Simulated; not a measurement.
How long does CCSD(T) take for C8H7N?

C8H7N has 16 atoms, and is taken here with a charge of +1 and with spin multiplicity 2. A run at the CCSD(T)/def2-TZVPP level (377 basis functions) finished in 4.9 min, on one NVIDIA H100 GPU and 2 threads of an AMD EPYC 7R13 (Zen 3). Every run below took under ten minutes.

Neighbour distances: C–N 1.37 Å, C–C 1.36 to 1.43 Å, N–H 1.00 Å, C–H 1.08 Å. Single points, run with an electronic-structure code. Settings: unrestricted. Hardware for each run: one NVIDIA H100 GPU and 2 threads of an AMD EPYC 7R13 (Zen 3).

Method     Basis                       Energy (hartree)  Correlation energy (hartree)  Wall time  Notes
PBE-D4     def2-TZVPP (377 functions)  −363.22914        –                             19 s
r²SCAN-D4  def2-TZVPP (377 functions)  −363.47114        –                             21 s
B3LYP-D4   def2-TZVPP (377 functions)  −363.70250        –                             18 s
PBE0-D4    def2-TZVPP (377 functions)  −363.25436        –                             19 s
ωB97M-V    def2-TZVPP (377 functions)  −363.52699        –                             30 s
B2PLYP     def2-TZVPP (377 functions)  −363.35354        –                             28 s       9 frozen orbitals
MP2        def2-QZVPP (723 functions)  −362.83828        −1.46286                      41 s       9 frozen orbitals
CCSD(T)    def2-TZVPP (377 functions)  −362.86668        −1.50611                      4.9 min    9 frozen orbitals

No ratio to PBE-D4/def2-TZVPP is drawn for the higher levels, because of different settings or searches for a lower state. ⟨S²⟩ of the unrestricted determinant reaches 1.14, against 0.75 for a pure spin state. A busy host probably lengthened several of these runs.

The CCSD(T)/def2-TZVPP run was launched with:
    dft run in.yaml --threads 2 --pin off --events-out ev --progress --plain --max-ram 32768MiB --backend cuda --devices 0, --max-vram 18GiB

Each time is the wall time of a single run on a shared host, where other jobs can slow it. Other jobs may have used the GPU too. The program was a development build of December 2026, and later builds may differ in speed. Unless noted, its times include a search for a lower state from other starts. The results hold for the settings shown, and need not be converged.
